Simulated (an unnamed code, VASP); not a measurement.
# The cost of calculations on NaBH4

The system is a crystal of composition NaBH4. A relaxation of cell and atoms at the r²SCAN+rVV10 level (6 atoms, 8×8×8 k mesh) finished in 2.2 min in the unnamed code, on 2 threads of an Intel Xeon at 2.5 GHz (Skylake/Cascade Lake).

Starting cell: 6 atoms, space group I-4, edges of 4.401 Å, angles of 119.9°, 119.9° and 90.2°, 10.06 Å³ per atom. Relaxation of cell and atoms, run with the unnamed code. Further output: fields on a grid. Settings: plane waves to 500 eV with PAW; an 8×8×8 k mesh; no spin polarisation. r²SCAN+rVV10 took 2.2 min on 2 threads of an Intel Xeon at 2.5 GHz (Skylake/Cascade Lake). Result: relaxed volume 10.10 Å³/atom, gap 7.01 eV.

Starting cell: 6 atoms, space group I-4, edges of 4.312 Å, angles of 123.8°, 123.8° and 83.5°, 8.84 Å³ per atom. Relaxation of cell and atoms, run with VASP 6.6.1. Settings: plane waves to 500 eV with PAW (B, H, Na_pv); an 8×8×8 k mesh; no spin polarisation; PBEsol. Result: relaxed volume 9.80 Å³/atom, gap 6.55 eV.

The r²SCAN+rVV10 run was launched with `dft run input.yaml --threads 2 --pin off --max-ram 2211MiB --backend cpu --events-out ev --progress --plain --runs-dir out`.

Each time is the wall time of a single run on a host shared with other jobs, which makes it rough. The times of the unnamed code are those of a development build of December 2026. Gaps are read on the k mesh, which can miss the band edges. The results hold for the settings shown, and need not be converged.
